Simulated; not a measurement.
# Ge2Si7H13Cl at 10 levels of theory: results, times and hardware

Ge2Si7H13Cl has 23 atoms, and is taken here as neutral and with spin multiplicity 1. A run at the CCSD(T)/def2-TZVPP level finished in 9.4 min, on one NVIDIA H100 GPU and 5 threads of an AMD EPYC 7R13 (Zen 3). Every run below took under ten minutes.

Neighbour distances include: Ge–Ge 2.46 Å, Ge–Cl 2.18 Å, Ge–Si 2.39 Å, Si–Si 2.35 Å. Single points, computed with an electronic-structure code. Settings: def2-TZVPP. Hardware for each run: one NVIDIA H100 GPU and 5 threads of an AMD EPYC 7R13 (Zen 3).

| Method | Energy (hartree) | Dipole (D) | Wall time | Notes |
| --- | --- | --- | --- | --- |
| LDA | −6632.73136 | 2.17 | 27 s | also forces |
| PBE-D4 | −6646.86937 | 2.05 | 13 s | also forces |
| B97M-V | −6647.29712 | 1.91 | 20 s | also forces |
| r²SCAN-D4 | −6648.48467 | 2.20 | 11 s | also forces |
| B3LYP-D4 | −6649.00407 | 2.21 | 19 s | also forces |
| PBE0-D4 | −6647.21954 | 2.20 | 17 s | also forces |
| ωB97M-V | −6648.26510 | 2.23 | 20 s | also forces |
| PBE-QIDH | −6645.83958 | – | 22 s |  |
| MP2 | −6642.07360 | – | 22 s |  |
| CCSD(T) | −6642.27838 | – | 9.4 min |  |

No ratio to PBE-D4 is drawn for the higher levels, because of different settings or a GPU on a shared host.

Times are wall-clock times, each measured once on a shared host, where other jobs can slow it. Other jobs may have used the GPU too. The program was a development build of December 2026, and later builds may differ in speed. Unless noted, its times include a search for a lower state from other starts. The results hold for the settings shown, and need not be converged.
